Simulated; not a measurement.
# W24AgS48 at 3 levels of theory: results, times and hardware

The system is a supercell of composition W24AgS48 with a charge of +1 per cell. A run at the HSE06 level (73 atoms, 1×1×1 shifted k mesh) needed 26 s, on one NVIDIA H100 GPU and 4 threads of an AMD EPYC 7R13 (Zen 3), building on an earlier run.

Cell: 73 atoms, edges of 10.833, 10.833 and 12.165 Å, angles of 90°, 90° and 120°, 16.93 Å³ per atom. Single points with forces, computed with an electronic-structure code. Settings: no spin polarisation. Each one ran with one NVIDIA H100 GPU and 4 threads of an AMD EPYC 7R13 (Zen 3).

| Method | Basis | k mesh | Gap (eV) | Largest force (eV/Å) | Wall time | Notes |
| --- | --- | --- | --- | --- | --- | --- |
| PBE | PAW (an earlier set), 420 eV | 2×2×2 shifted | 1.20 | 0.058 | 11 s | started from an earlier run; also populations and analysis of states |
| r²SCAN | PAW (an earlier set), 500 eV | 2×2×2 shifted | 1.34 | 0.276 | 8.8 s |  |
| HSE06 | PAW (an earlier set), 420 eV | 1×1×1 shifted | 2.46 | 0.516 | 26 s | started from an earlier run; also populations and analysis of states |

No ratio to PBE is drawn for r²SCAN or HSE06, since the runs differ in settings.

Times are wall-clock times, each measured once on a shared host, where other jobs can slow it. Other jobs may have used the GPU too. The program was a development build of December 2026, and later builds may differ in speed. Gaps lie between the cell's highest filled and lowest empty level on the k mesh. The results hold for the settings shown, and need not be converged.
